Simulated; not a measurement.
# How long does r²SCAN take for Zr2SiO6?

The system is a crystal of composition Zr2SiO6. A relaxation of cell and atoms at the r²SCAN level (9 atoms, 8×8×8 k mesh) needed 4.0 min, on 2 threads of an Arm Neoverse V1. Every run below took under five minutes.

Starting cell: 9 atoms, space group Immm, edges of 3.466, 4.902 and 6.004 Å, angles of 114.1°, 106.8° and 90°, 9.82 Å³ per atom. Relaxation of cell and atoms, run with an electronic-structure code. Settings: plane waves to 500 eV with PAW; an 8×8×8 k mesh; no spin polarisation. r²SCAN took 4.0 min on 2 threads of an Arm Neoverse V1. Result: relaxed volume 10.08 Å³/atom, gap 1.89 eV.

Starting cell: 9 atoms, space group Immm, edges of 3.491, 4.937 and 6.047 Å, angles of 114.1°, 106.8° and 90°, 10.03 Å³ per atom. Relaxation of cell and atoms, run with an electronic-structure code. Settings: plane waves to 420 eV with PAW; an 8×8×8 k mesh; no spin polarisation. PBE took 55 s on 2 threads of an AMD EPYC 9R45 (Zen 5). Result: relaxed volume 10.29 Å³/atom, gap 1.40 eV.

The r²SCAN run was launched with `dft run input.yaml --threads 2 --pin off --max-ram 5120MiB --backend cpu --events-out ev --progress --plain --runs-dir out`.

Times are wall-clock times, each measured once on a shared host, where other jobs can slow it. The times of the program are those of a development build of December 2026. Gaps are read on the k mesh, which can miss the band edges. Results belong to these settings; their convergence is not shown here.
